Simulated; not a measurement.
# The cost of calculations on Zr3TiSi8

The system is a crystal of composition Zr3TiSi8. A run at the r²SCAN level (12 atoms, 6×10×10 k mesh) needed 4.0 min, on 4 threads of an Intel Xeon Platinum 8259CL (Cascade Lake).

Cell: 12 atoms, space group Amm2, edges of 7.305, 7.489 and 7.489 Å, angles of 28.4°, 90° and 90°, 16.22 Å³ per atom. Single points with forces, stress, bands on a path, DOS and populations, computed with an electronic-structure code. Settings: a 6×10×10 k mesh; no spin polarisation. Each run used 4 threads of an Intel Xeon Platinum 8259CL (Cascade Lake).
- PBE (plane waves to 420 eV with PAW): 1.8 min; no gap, pressure 0.0 GPa, largest force 0.008 eV/Å
- PBEsol (plane waves to 420 eV with PAW; also fields on a grid): 2.3 min; no gap, pressure −3.7 GPa, largest force 0.032 eV/Å
- r²SCAN (plane waves to 500 eV with PAW; also fields on a grid): 4.0 min; no gap, pressure −1.0 GPa, largest force 0.226 eV/Å

No ratio to PBE is drawn for r²SCAN, since the runs differ in settings.

The r²SCAN run was launched with `dft run input.yaml --threads 4 --pin off --max-ram 8192MiB --backend cpu --events-out ev --progress --plain --runs-dir out`.

Each time is the wall time of a single run on a shared host, where other jobs can slow it. The program was a development build of December 2026, and later builds may differ in speed. Results belong to these settings; their convergence is not shown here.
